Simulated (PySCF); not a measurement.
# CH3AlClNO: results and run times by method

CH3AlClNO has 8 atoms, and is taken here as neutral and with spin multiplicity 1. An NMR calculation at the PBE0/pcSseg-2 level (236 basis functions) needed 37 s in PySCF, on 1 thread of an Arm Neoverse V1. Every run below took under a minute.

Neighbour distances include: Al–Cl 2.32 Å, Al–O 2.06 Å, C–O 1.24 Å, C–N 1.32 Å. TDDFT calculation with polarisability, computed with PySCF 2.14.0 (with in-house routines). Settings: def2-SVPD (138 functions); density fitting. CAM-B3LYP (6 singlets and 2 triplets) took 16 s on 1 thread of an Arm Neoverse V1. Result: lowest singlet excitation 3.67 eV, HOMO–LUMO gap 6.36 eV.

The geometry is the same as above. NMR calculation with field gradients and a triplet excitation, computed with PySCF 2.14.0 (with in-house routines). Settings: pcSseg-2 (236 functions); density fitting. PBE0 took 37 s on 1 thread of an Arm Neoverse V1. Result: mean C shielding 12.2 ppm, mean H shielding 22.87 ppm, HOMO–LUMO gap 4.12 eV.

Times are wall-clock times, each measured once on a host shared with other jobs, which makes it rough. The results hold for the settings shown, and need not be converged.
